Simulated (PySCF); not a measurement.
What ωB97X and PBE0 cost for NaPBr3

NaPBr3 has 5 atoms, and is taken here with a charge of +1 and with spin multiplicity 1. An NMR calculation at the PBE0/pcSseg-1 level (163 basis functions) needed 24 s in PySCF, on 1 thread of an Arm Neoverse V1. Every run below took under a minute.

Neighbour distances: P–Br 2.25 to 2.26 Å, Na–Br 3.02 to 3.12 Å. NMR calculation, computed with PySCF 2.14.0 (with in-house routines). Settings: pcSseg-1 (163 functions); density fitting. PBE0 took 24 s on 1 thread of an Arm Neoverse V1. Result: HOMO–LUMO gap 5.96 eV.

The geometry is the same as above. Single point, run with PySCF 2.14.0 (with in-house routines). Settings: def2-TZVP (213 functions); density fitting. ωB97X-D3(BJ) took 21 s on 1 thread of an Arm Neoverse V1. Result: energy −8225.80147 hartree, HOMO–LUMO gap 10.23 eV.

Each time is the wall time of a single run on a host shared with other jobs, which makes it rough. Results belong to these settings; their convergence is not shown here.
